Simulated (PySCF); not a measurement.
# Timings for C3H6NPSi: PBE, B3LYP and more

C3H6NPSi (SMILES C=C(C#N)[SiH2]P) has 12 atoms, and is taken here as neutral and with spin multiplicity 1. An NMR calculation at the B3LYP/pcSseg-1 level (146 basis functions) needed 9.5 s in PySCF, on 1 thread of an Intel Xeon 6975P-C (Granite Rapids). Every run below took under a minute.

Neighbour distances include: Si–P 2.26 Å, Si–C 1.89 Å, C–N 1.16 Å, C–C 1.35 to 1.43 Å. NMR calculations, run with PySCF 2.14.0 (with in-house routines). Settings: pcSseg-1 (146 functions); density fitting. Each run used 1 thread of an Intel Xeon 6975P-C (Granite Rapids).
- KT2: 14 s; mean C shielding 58.1 ppm, mean H shielding 26.76 ppm, HOMO–LUMO gap 3.96 eV
- PBE: 13 s; mean C shielding 46.3 ppm, mean H shielding 26.70 ppm, HOMO–LUMO gap 3.86 eV
- B3LYP: 9.5 s; mean C shielding 43.9 ppm, mean H shielding 27.01 ppm, HOMO–LUMO gap 5.48 eV
- PBE0: 8.7 s; mean C shielding 48.7 ppm, mean H shielding 26.78 ppm, HOMO–LUMO gap 5.88 eV
- WP04: 8.7 s; mean C shielding 39.1 ppm, mean H shielding 27.51 ppm, HOMO–LUMO gap 4.92 eV

At the same numerical settings on the same kind of machine, PBE0 took about 0.65 times as long as PBE. A ratio under one can come from fewer iterations or a quieter host.

Each time is the wall time of a single run on a shared host, where other jobs can slow it. Results belong to these settings; their convergence is not shown here.
